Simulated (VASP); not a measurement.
# The cost of calculations on Mn2AlS2

The system is a crystal of composition Mn2AlS2. A run at the r²SCAN level (5 atoms, 8×8×8 k mesh) finished in 25 min in VASP, with 1 MPI rank on an Intel Xeon Platinum 8259CL (Cascade Lake).

Cell: 5 atoms, space group Cmmm, edges of 3.392, 6.636 and 3.363 Å, angles of 90°, 90° and 75.2°, 14.64 Å³ per atom. Single point with forces and stress, computed with VASP 6.6.1. Settings: plane waves to 550 eV with PAW (Al, Mn_pv, S); an 8×8×8 k mesh; no spin polarisation. r²SCAN took 25 min with 1 MPI rank on an Intel Xeon Platinum 8259CL (Cascade Lake). Result: no gap, pressure −2.8 GPa, largest force 5.792 eV/Å.

The forces show that the atoms are well away from equilibrium. The time of r²SCAN includes a first step with PBE, which took 5.7 min.

Another cell: 5 atoms, space group Cmmm, edges of 3.383, 6.618 and 3.354 Å, angles of 90°, 90° and 75.2°, 14.52 Å³ per atom. Single point with forces and stress, computed with VASP 6.6.1. Settings: plane waves to 500 eV with PAW (Al, Mn_pv, S); an 8×8×8 k mesh; no spin polarisation. LDA took 2.1 min with 1 MPI rank on an AMD EPYC 7R13 (Zen 3). Result: no gap, pressure −7.0 GPa, largest force 5.293 eV/Å.

The forces show that the atoms are well away from equilibrium.

Each step of the r²SCAN run was launched with `mpirun -np 1 vasp_std > vasp.out`.

Each time is the wall time of a single run on a shared host, where other jobs can slow it. The results hold for the settings shown, and need not be converged.
